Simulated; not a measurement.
# C5H7BO2: results and run times by method

C5H7BO2 (SMILES COC1=C(O)C=CB1) has 15 atoms, and is taken here as neutral and with spin multiplicity 1. A run at the r²SCAN-D4/def2-SVP level (147 basis functions) finished in 2.0 s, on 2 threads of an Intel Xeon 6975P-C (Granite Rapids).

Neighbour distances include: C–O 1.34 to 1.40 Å, C–C 1.33 to 1.49 Å, B–C 1.54 to 1.60 Å, O–H 0.97 Å. Single points, run with an electronic-structure code. Each one ran with 2 threads of an Intel Xeon 6975P-C (Granite Rapids).

| Method | Basis | Energy (hartree) | HOMO–LUMO gap (eV) | Wall time | Notes |
| --- | --- | --- | --- | --- | --- |
| r²SCAN-D4 | def2-SVP (147 functions) | −369.48278 | 1.15 | 2.0 s | no search from other starts |
| HF | STO-3G (47 functions) | −363.08379 | – | 0.28 s |  |

No ratio is drawn from the two times, since the runs differ in settings.

The r²SCAN-D4/def2-SVP run was launched with `dft run input.yaml --threads 2 --pin off --max-ram 5220MiB --events-out events.jsonl --progress --plain --runs-dir runs`.

Times are wall-clock times, each measured once on a shared host, where other jobs can slow it. The program was a development build of December 2026, and later builds may differ in speed. Unless noted, its times include a search for a lower state from other starts. The results hold for the settings shown, and need not be converged.
